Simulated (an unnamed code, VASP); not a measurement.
# Cu2O3: results and run times by method

The system is a crystal of composition Cu2O3. A run at the r²SCAN level (5 atoms, 5×5×6 k mesh) took 5.4 min in VASP, with 1 MPI rank on an Intel Xeon.

Starting cell: 5 atoms, space group P4/mmm, edges of 3.918, 3.918 and 3.574 Å, angles of 90°, 10.97 Å³ per atom. Relaxation of cell and atoms, run with the unnamed code. Further output: populations and fields on a grid. Settings: plane waves to 420 eV with PAW; a 10×10×10 k mesh; spin-polarised; PBE on 1 thread of an AMD EPYC 7R43 (Zen 3). Result: relaxed volume 10.98 Å³/atom, no gap, net moment 1.63 μB.

Another cell: 5 atoms, space group P4/mmm, edges of 3.940, 3.940 and 3.593 Å, angles of 90°, 11.15 Å³ per atom. Single point with forces, stress, populations and fields on a grid, run with VASP 6.6.1. Settings: plane waves to 660 eV with PAW (Cu, O); a 5×5×6 k mesh; spin-polarised. r²SCAN took 5.4 min with 1 MPI rank on an Intel Xeon. Result: no gap, pressure −3.6 GPa.

The time of r²SCAN includes a first step with PBE, which took 1.9 min.

Each step of the r²SCAN run was launched with `mpirun -np 1 vasp_std > vasp.out`.

Each time is the wall time of a single run on a shared host, where other jobs can slow it. The unnamed code was a development build of December 2026. The results hold for the settings shown, and need not be converged.
